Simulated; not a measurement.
# MgSiNH5: results and run times by method

MgSiNH5 (SMILES [NH2+]1[MgH-][SiH2]1) has 8 atoms, and is taken here as neutral and with spin multiplicity 1. A run at the CCSD(T)/def2-TZVP level (130 basis functions) finished in 50 s, on 1 thread of an AMD EPYC (Zen 3). Every run below took under a minute.

Neighbour distances include: Mg–Si 2.53 Å, Si–N 1.91 Å, Mg–N 2.16 Å, Si–H 1.51 Å. Single points, computed with an electronic-structure code. Each run used 1 thread of an AMD EPYC (Zen 3).

| Method | Basis | Energy (hartree) | Correlation energy (hartree) | HOMO–LUMO gap (eV) | Dipole (D) | Wall time | Notes |
| --- | --- | --- | --- | --- | --- | --- | --- |
| PBE0 | def2-TZVPD (160 functions) | −547.05897 | – | 5.08 | 2.30 | 12 s | also forces |
| CCSD(T) | def2-TZVP (130 functions) | −546.52266 | −0.59636 | – | – | 50 s | 7 frozen orbitals |

No cost ratio is given, since the runs differ in settings.

Another geometry was used too. Neighbour distances include: Mg–Si 2.46 Å, Si–N 1.80 Å, Mg–N 2.58 Å, Si–H 1.49 to 1.50 Å. Single point, run with an electronic-structure code. Settings: def2-SVP (75 functions); no search from other starts. r²SCAN-D4 took 6.6 s on 1 thread of an AMD EPYC (Zen 3). Result: energy −547.02091 hartree.

A busy host probably lengthened the run of r²SCAN-D4.

The CCSD(T)/def2-TZVP run was launched with `dft run input.yaml --threads 1 --pin off --max-ram 2610MiB --events-out events.jsonl --progress --plain --runs-dir runs`.

Each time is the wall time of a single run on a shared host, where other jobs can slow it. The program was a development build of December 2026, and later builds may differ in speed. Unless noted, its times include a search for a lower state from other starts. The results hold for the settings shown, and need not be converged.
